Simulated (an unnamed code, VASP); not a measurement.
What PBE and G₀W₀@PBE cost for Al2SbP

The system is a crystal of composition Al2SbP. A run at the G₀W₀@PBE level (4 atoms, 4×4×4 k mesh) needed 59 min in VASP, with 1 MPI rank on an AMD EPYC (Zen 5).

Cell: 4 atoms, space group R3m, edges of 7.158 Å, angles of 33.4°, 24.76 Å³ per atom. Single points, computed with VASP 6.6.1. Settings: no spin polarisation.

Method    Basis                               k mesh  Gap (eV)  Pressure (GPa)  Largest force (eV/Å)  Wall time  Hardware                            Notes
PBE       PAW (Al, P, Sb), 500 eV             4×4×4   0.44      1.6             0.081                 63 s       1 MPI rank, AMD EPYC (Zen 5)        also forces, stress and fields on a grid
r²SCAN    PAW (Al, P, Sb), 550 eV             4×4×4   0.85      0.2             0.041                 3.8 min    1 MPI rank, AMD EPYC (Zen 5)        also forces and stress
HSE06     PAW (Al, P, Sb), 400 eV             4×4×4   1.15      −0.4            0.057                 31 min     1 MPI rank, AMD EPYC (Zen 5)        also forces and stress
PBE0      PAW (Al, P, Sb), 400 eV             6×6×6   1.77      −0.7            0.047                 85 min     4 MPI ranks, AMD EPYC 7R13 (Zen 3)  also forces and stress
G₀W₀@PBE  PAW (Al_GW, P_GW, Sb_d_GW), 500 eV  4×4×4   1.19      –               –                     59 min     1 MPI rank, AMD EPYC (Zen 5)        308 bands; screening to 120 eV; PRECFOCK = Fast

No ratio to PBE is drawn for the higher levels, since the runs differ in hardware or settings. The 1.19 eV of G₀W₀@PBE is a quasiparticle gap; its starting point has 0.45 eV. The times of r²SCAN, HSE06 and PBE0 include a first step with PBE, which took 51 s, 31 s and 92 s. Of the 59 min for G₀W₀@PBE, the GW step itself took 51 min. A busy host probably lengthened the run of PBE0.

The cell is the same as above. Single points, run with the unnamed code. Settings: no spin polarisation. Each one ran with 2 threads of an Arm Neoverse V1.

Method    Basis        k mesh  Gap (eV)  Pressure (GPa)  Largest force (eV/Å)  Notes
PBE       PAW, 420 eV  8×8×8   0.46      1.3             0.057                 also forces, stress and bands on a path
r²SCAN    PAW, 500 eV  6×6×6   0.87      0.0             0.003                 also forces and stress
PBE0      PAW, 420 eV  6×6×6   1.74      −0.3            0.008                 also forces, stress and bands on a path
G₀W₀@PBE  PAW, 420 eV  4×4×4   1.22      –               –                     372 empty bands; screening to 140 eV; contour deformation

No ratio to PBE is drawn for r²SCAN, PBE0 or G₀W₀@PBE, since the runs differ in settings. The 1.22 eV of G₀W₀@PBE is a quasiparticle gap; its starting point has 0.45 eV.

Starting cell: 8 atoms, space group R3m, edges of 13.803 Å, angles of 17.3°, 25.25 Å³ per atom. Relaxation of cell and atoms, computed with the unnamed code. Settings: plane waves to 500 eV with PAW; a 6×6×6 k mesh; no spin polarisation; r²SCAN on 4 threads of an Arm Neoverse V2. Result: relaxed volume 24.78 Å³/atom, gap 0.72 eV.

Each step of the G₀W₀@PBE (VASP) run was launched with:
    mpirun -np 1 vasp_std > vasp.out

Each time is the wall time of a single run on a shared host, where other jobs can slow it. Gaps are read on the k mesh, which can miss the band edges. Results belong to these settings; their convergence is not shown here.
